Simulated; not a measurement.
# How long does r²SCAN take for Si17PO36?

The system is a supercell of composition Si17PO36 with a charge of +1 per cell. A run at the r²SCAN level (54 atoms, 3×3×2 k mesh) needed 37 s, on 4 threads of an AMD EPYC 9R45 (Zen 5). Every run below took under five minutes.

Starting cell: 54 atoms, edges of 8.271, 8.271 and 10.609 Å, angles of 90°, 90° and 120°, 11.64 Å³ per atom. Relaxation of the atoms, computed with an electronic-structure code. Further output: populations and field gradients. Settings: plane waves to 420 eV with PAW; a 3×3×2 k mesh; no spin polarisation. PBE took 1.9 min on 4 threads of an Intel Xeon Platinum 8375C (Ice Lake). Result: gap 5.92 eV.

Another structure of this composition: 54 atoms, edges of 8.514, 8.514 and 10.818 Å, angles of 90°, 90° and 120°, 12.58 Å³ per atom. Single point with forces, stress, populations and field gradients, run with an electronic-structure code. Settings: plane waves to 500 eV with PAW; a 3×3×2 k mesh; no spin polarisation. r²SCAN took 37 s on 4 threads of an AMD EPYC 9R45 (Zen 5). Result: gap 6.36 eV, largest force 0.386 eV/Å.

The r²SCAN run was launched with `dft run input.yaml --threads 4 --pin off --max-ram 8192MiB --backend cpu --events-out ev --progress --plain --runs-dir out`.

Each time is the wall time of a single run on a shared host, where other jobs can slow it. The program was a development build of December 2026, and later builds may differ in speed. Gaps lie between the cell's highest filled and lowest empty level on the k mesh. Results belong to these settings; their convergence is not shown here.
